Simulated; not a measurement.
# BaSr2Te3: results and run times by method

The system is a crystal of composition BaSr2Te3. A run at the r²SCAN level (6 atoms, 8×8×8 k mesh) needed 45 s, on 2 threads of an Intel Xeon Platinum 8488C (Sapphire Rapids). Every run below took under a minute.

Cell: 6 atoms, space group I4/mmm, edges of 10.788 Å, angles of 154.1°, 154.1° and 37°, 39.91 Å³ per atom. Single points with forces, stress and bands on a path, run with an electronic-structure code. Settings: an 8×8×8 k mesh; no spin polarisation. Each one ran with 2 threads of an Intel Xeon Platinum 8488C (Sapphire Rapids).

| Method | Basis | Gap (eV) | Pressure (GPa) | Largest force (eV/Å) | Wall time |
| --- | --- | --- | --- | --- | --- |
| PBE | PAW, 420 eV | 1.69 | 0.1 | 0.009 | 22 s |
| r²SCAN | PAW, 500 eV | 2.06 | 0.0 | 0.005 | 45 s |

No ratio is drawn from the two times, since the runs differ in settings.

The r²SCAN run was launched with `dft run input.yaml --threads 2 --pin off --max-ram 3686MiB --backend cpu --events-out ev --progress --plain --runs-dir out`.

Times are wall-clock times, each measured once on a shared host, where other jobs can slow it. The times of the program are those of a development build of December 2026. Gaps are read on the k mesh, which can miss the band edges. Results belong to these settings; their convergence is not shown here.
